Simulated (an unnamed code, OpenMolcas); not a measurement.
How long does CCSD(T) take for CHClFGeN?

CHClFGeN (SMILES N#[C][GeH]([F])[Cl]) has 6 atoms, and is taken here as neutral and with spin multiplicity 3, which need not be its ground state. A run at the CCSD(T)/cc-pVDZ level (92 basis functions) took 4.7 min in the unnamed code, on 1 thread of an Arm Neoverse V1.

Neighbour distances include: Ge–Cl 2.11 Å, Ge–F 1.72 Å, Ge–C 1.91 Å, C–N 1.15 Å. Single points, run with the unnamed code. Settings: cc-pVDZ (92 functions); unrestricted. Each one ran with 1 thread of an Arm Neoverse V1.

Method    Energy (hartree)  Correlation energy (hartree)  Wall time  Notes
PBE       −2729.60732       –                             58 s
revPBE    −2730.01186       –                             53 s
r²SCAN    −2730.18922       –                             2.8 min
HF        −2727.07308       –                             35 s
B3LYP     −2730.37056       –                             60 s
HSE06     −2729.68731       –                             68 s
ωB97M-V   −2730.12602       –                             5.3 min
PBE-QIDH  −2729.14807       –                             83 s       17 frozen orbitals
MP2       −2727.70660       −0.63352                      51 s       17 frozen orbitals
RPA@PBE   −2728.04389       −1.08971                      1.7 min    17 frozen orbitals
CCSD(T)   −2727.77352       −0.70044                      4.7 min    17 frozen orbitals

No ratio to PBE is drawn for the higher levels, because of different settings or searches for a lower state. MP2 gives 90 % of the correlation energy of CCSD(T).

The geometry is the same as above. Single points, computed with OpenMolcas 26.06. Settings: cc-pVDZ (92 functions); unrestricted. Hardware for each run: 1 thread of an AMD EPYC 7R43 (Zen 3).

Method  Energy (hartree)  Dipole (D)
PBE     −2729.60732       2.25
r²SCAN  −2730.18910       1.82
HF      −2726.98983       5.90
B3LYP   −2730.37056       1.84

The CCSD(T) run was launched with:
    dft run run.yaml --threads 1 --pin off --max-ram 3480MiB --events-out events.jsonl --progress --plain --runs-dir runs

Each time is the wall time of a single run on a host shared with other jobs, which makes it rough. The times of the unnamed code are those of a development build of December 2026. Unless noted, its times include a search for a lower state from other starts. The results hold for the settings shown, and need not be converged.
